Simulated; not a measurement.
# Timings for Ta2N2: LDA, PBE0 and more

Ta2N2 has 4 atoms, and is taken here as neutral and with spin multiplicity 1. A run at the PBE0-D4/def2-TZVP level (142 basis functions) took 13 s, on 4 threads of an Arm Neoverse V2, building on an earlier run.

Neighbour distances: Ta–N 1.77 Å, N–N 1.26 Å. Single points, run with an electronic-structure code. Settings: def2-TZVP (142 functions); no search from other starts; core potential; started from an earlier run. Each run used 4 threads of an Arm Neoverse V2.
- LDA: 2.7 s; energy −222.29767 hartree
- revPBE-D4: 5.5 s; energy −223.48970 hartree, HOMO–LUMO gap 0.03 eV
- r²SCAN-D4: 32 s; energy −223.33813 hartree, HOMO–LUMO gap 0.03 eV
- PBE0-D4: 13 s; energy −223.18180 hartree, HOMO–LUMO gap 0.75 eV

No ratio to LDA is drawn for r²SCAN-D4 or PBE0-D4, because of a start from an earlier run.

The PBE0-D4 run was launched with `dft run in.yaml --threads 4 --pin off --events-out ev --progress --plain --max-ram 3916MiB`.

Times are wall-clock times, each measured once on a host shared with other jobs, which makes it rough. The program was a development build of December 2026, and later builds may differ in speed. Results belong to these settings; their convergence is not shown here.
